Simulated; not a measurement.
What LDA and CCSD(T) cost for SnHSClF

SnHSClF (SMILES [F][Sn]([SH])[Cl]) has 5 atoms, and is taken here as neutral and with spin multiplicity 2. A run at the CCSD(T)/def2-TZVPP level (179 basis functions) took 3.9 min, on 4 threads of an Arm Neoverse V1.

Neighbour distances: Sn–Cl 2.34 Å, Sn–S 2.42 Å, Sn–F 1.92 Å, S–H 1.35 Å. Single points, computed with an electronic-structure code. Settings: unrestricted; core potential. Each one ran with 4 threads of an Arm Neoverse V1.

Method      Basis                       Energy (hartree)  Correlation energy (hartree)  Dipole (D)  Wall time  Notes
LDA         def2-TZVPP (179 functions)  −1169.47465       –                             –           1.7 s
BLYP-D4     def2-TZVPP (179 functions)  −1173.25736       –                             –           2.7 s
B97M-V      def2-TZVPP (179 functions)  −1173.04613       –                             –           11 s
r²SCAN-D4   def2-TZVPP (179 functions)  −1173.29078       –                             2.97        6.5 s      also forces
HSE06-D4    def2-TZVPP (179 functions)  −1172.90676       –                             –           4.4 s
PBE0-D4     def2-TZVPP (179 functions)  −1172.92707       –                             –           3.7 s
r²SCAN0-D4  def2-TZVPP (179 functions)  −1173.23634       –                             –           8.0 s
B2PLYP      def2-TZVPP (179 functions)  −1172.78412       –                             –           6.0 s      15 frozen orbitals
MP2         def2-QZVPP (309 functions)  −1171.78775       −1.18403                      –           14 s       15 frozen orbitals
RPA@PBE     def2-TZVPP (179 functions)  −1171.90242       −1.40223                      –           6.0 s      15 frozen orbitals
CCSD(T)     def2-TZVPP (179 functions)  −1171.54252       −0.97093                      –           3.9 min    15 frozen orbitals

No ratio to LDA/def2-TZVPP is drawn for the higher levels, because of different settings or searches for a lower state.

The CCSD(T)/def2-TZVPP run was launched with:
    dft run in.yaml --threads 4 --pin off --events-out ev --progress --plain --max-ram 10444MiB

Times are wall-clock times, each measured once on a host shared with other jobs, which makes it rough. The program was a development build of December 2026, and later builds may differ in speed. Unless noted, its times include a search for a lower state from other starts. The results hold for the settings shown, and need not be converged.
